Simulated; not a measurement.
# The cost of calculations on TeI

The system is a crystal of composition TeI. A relaxation of cell and atoms at the r²SCAN+rVV10 level (8 atoms, 4×4×4 k mesh) finished in 94 s, on 4 threads of an Arm Neoverse V2. Every run below took under five minutes.

Starting cell: 8 atoms, space group P2_13, edges of 6.481 Å, angles of 90°, 34.02 Å³ per atom. Relaxation of cell and atoms, computed with an electronic-structure code. Settings: plane waves to 500 eV with PAW; a 4×4×4 k mesh; no spin polarisation. r²SCAN+rVV10 took 94 s on 4 threads of an Arm Neoverse V2. Result: relaxed volume 37.86 Å³/atom, no gap.

Starting cell: 8 atoms, space group P2_13, edges of 6.912 Å, angles of 90°, 41.27 Å³ per atom. Relaxation of cell and atoms, computed with an electronic-structure code. Settings: plane waves to 420 eV with PAW; a 4×4×4 k mesh; no spin polarisation. PBEsol took 39 s on 4 threads of an Arm Neoverse V2. Result: relaxed volume 34.02 Å³/atom, no gap.

The r²SCAN+rVV10 run was launched with `dft run input.yaml --threads 4 --pin off --max-ram 4608MiB --backend cpu --events-out ev --progress --plain --runs-dir out`.

Each time is the wall time of a single run on a host shared with other jobs, which makes it rough. The program was a development build of December 2026, and later builds may differ in speed. Results belong to these settings; their convergence is not shown here.
